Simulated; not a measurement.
# InGeH5OF: results and run times by method

InGeH5OF (SMILES [OH2+][Ge+]([F])[InH3-]) has 9 atoms, and is taken here with a charge of +1 and with spin multiplicity 1. A run at the r²SCAN-D4/def2-SVP level (111 basis functions) finished in 3.3 s, on 2 threads of an AMD EPYC 7R43 (Zen 3).

Neighbour distances include: In–Ge 2.96 Å, Ge–F 1.83 Å, Ge–O 2.24 Å, In–H 1.72 to 1.87 Å. Single points, run with an electronic-structure code. Hardware for each run: 2 threads of an AMD EPYC 7R43 (Zen 3).

| Method | Basis | Energy (hartree) | HOMO–LUMO gap (eV) | Wall time | Notes |
| --- | --- | --- | --- | --- | --- |
| r²SCAN-D4 | def2-SVP (111 functions) | −2444.53854 | 4.40 | 3.3 s | no search from other starts; core potential |
| HF | STO-3G (60 functions) | −7909.18799 | – | 1.3 s |  |

No cost ratio is given, since the runs differ in settings.

The r²SCAN-D4/def2-SVP run was launched with `dft run input.yaml --threads 2 --pin off --max-ram 4350MiB --events-out events.jsonl --progress --plain --runs-dir runs`.

Times are wall-clock times, each measured once on a host shared with other jobs, which makes it rough. The times of the program are those of a development build of December 2026. Unless noted, its times include a search for a lower state from other starts. The results hold for the settings shown, and need not be converged.
